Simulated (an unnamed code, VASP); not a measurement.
# What r²SCAN cost for LiCu2Cl3

The system is a crystal of composition LiCu2Cl3. A relaxation of cell and atoms at the r²SCAN+rVV10 level (6 atoms, 6×6×8 k mesh) finished in 54 s in the unnamed code, on 2 threads of an Arm Neoverse V2.

Starting cell: 6 atoms, space group P6/mmm, edges of 6.413, 6.413 and 3.337 Å, angles of 90°, 90° and 120°, 19.81 Å³ per atom. Relaxation of cell and atoms, run with the unnamed code. Settings: plane waves to 500 eV with PAW; a 6×6×8 k mesh; no spin polarisation. r²SCAN+rVV10 took 54 s on 2 threads of an Arm Neoverse V2. Result: relaxed volume 20.40 Å³/atom, no gap.

The cell is the same as at the start above. Single point with forces and stress, computed with VASP 6.6.1. Settings: plane waves to 750 eV with PAW (Cl, Cu, Li_sv); a 6×6×6 k mesh; no spin polarisation; PBEsol, with 1 MPI rank on an AMD EPYC (Zen 3). Result: no gap, pressure 0.1 GPa.

The r²SCAN+rVV10 run was launched with `dft run input.yaml --threads 2 --pin off --max-ram 2211MiB --backend cpu --events-out ev --progress --plain --runs-dir out`.

Times are wall-clock times, each measured once on a host shared with other jobs, which makes it rough. The times of the unnamed code are those of a development build of December 2026. The results hold for the settings shown, and need not be converged.
